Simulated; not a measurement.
# MoN2H2Cl2 at 12 levels of theory: results, times and hardware

MoN2H2Cl2 (SMILES [NH]=[Mo](=[NH])([Cl])[Cl]) has 7 atoms, and is taken here as neutral and with spin multiplicity 1. A run at the CCSD(T)/def2-TZVPP level (230 basis functions) took 6.0 min, on 4 threads of an Arm Neoverse N1. Every run below took under ten minutes.

Neighbour distances: Mo–Cl 2.27 Å, Mo–N 1.71 Å, N–H 1.01 Å. Single points, computed with an electronic-structure code. Settings: core potential. Hardware for each run: 4 threads of an Arm Neoverse N1.

| Method | Basis | Energy (hartree) | Correlation energy (hartree) | HOMO–LUMO gap (eV) | Dipole (D) | Wall time | Notes |
| --- | --- | --- | --- | --- | --- | --- | --- |
| LDA | def2-TZVPP (230 functions) | −1095.59468 | – | 3.58 | – | 2.4 s |  |
| BLYP-D4 | def2-TZVPP (230 functions) | −1099.53319 | – | 3.60 | – | 4.3 s |  |
| B97M-V | def2-TZVPP (230 functions) | −1099.29899 | – | 4.08 | – | 18 s |  |
| r²SCAN-D4 | def2-TZVPP (230 functions) | −1099.47995 | – | 3.98 | 3.28 | 10 s | also forces |
| HF | def2-TZVPP (230 functions) | −1096.73355 | – | – | 3.65 | 6.5 s | also forces |
| HSE06-D4 | def2-TZVPP (230 functions) | −1099.08452 | – | 4.92 | – | 7.0 s |  |
| PBE0-D4 | def2-TZVPP (230 functions) | −1099.10556 | – | 5.69 | – | 6.5 s |  |
| ωB97X-V | def2-TZVPP (230 functions) | −1099.31034 | – | 10.06 | – | 16 s |  |
| PBE-QIDH | def2-TZVPP (230 functions) | −1098.86109 | – | – | – | 12 s | 12 frozen orbitals |
| MP2 | def2-QZVPP (395 functions) | −1098.31073 | −1.54108 | – | – | 34 s | 12 frozen orbitals |
| RPA@PBE | def2-TZVPP (230 functions) | −1098.69832 | −2.04262 | – | – | 9.5 s | 12 frozen orbitals |
| CCSD(T) | def2-TZVPP (230 functions) | −1098.18835 | −1.45478 | – | – | 6.0 min | 12 frozen orbitals |

At the same numerical settings on the same kind of machine, PBE-QIDH/def2-TZVPP took about 5.0 times as long as LDA/def2-TZVPP, RPA@PBE/def2-TZVPP about 4.0 times and CCSD(T)/def2-TZVPP about 150 times. No ratio to LDA/def2-TZVPP is drawn for r²SCAN-D4/def2-TZVPP or MP2/def2-QZVPP, since the runs differ in settings.

The CCSD(T)/def2-TZVPP run was launched with `dft run in.yaml --threads 4 --pin off --events-out ev --progress --plain --max-ram 10444MiB`.

Times are wall-clock times, each measured once on a host shared with other jobs, which makes it rough. The times of the program are those of a development build of December 2026. Unless noted, its times include a search for a lower state from other starts. The results hold for the settings shown, and need not be converged.
